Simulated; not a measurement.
# Timings for CH10GeSi2: HF and r²SCAN

CH10GeSi2 (SMILES [SiH3][SiH2][CH2][GeH3]) has 14 atoms, and is taken here as neutral and with spin multiplicity 1. A run at the r²SCAN-D4/def2-SVP level (132 basis functions) finished in 2.0 s, on 2 threads of an Intel Xeon Platinum 8375C (Ice Lake).

Neighbour distances include: Ge–C 1.96 Å, Si–Si 2.31 Å, Si–C 1.91 Å, Ge–H 1.50 Å. Single points, run with an electronic-structure code. Each one ran with 2 threads of an Intel Xeon Platinum 8375C (Ice Lake).

| Method | Basis | Energy (hartree) | Wall time | Notes |
| --- | --- | --- | --- | --- |
| r²SCAN-D4 | def2-SVP (132 functions) | −2699.53136 | 2.0 s | no search from other starts |
| HF | STO-3G (51 functions) | −2666.23742 | 0.32 s |  |

No ratio is drawn from the two times, since the runs differ in settings.

The r²SCAN-D4/def2-SVP run was launched with `dft run input.yaml --threads 2 --pin off --max-ram 4350MiB --events-out events.jsonl --progress --plain --runs-dir runs`.

Each time is the wall time of a single run on a shared host, where other jobs can slow it. The program was a development build of December 2026, and later builds may differ in speed. Unless noted, its times include a search for a lower state from other starts. Results belong to these settings; their convergence is not shown here.
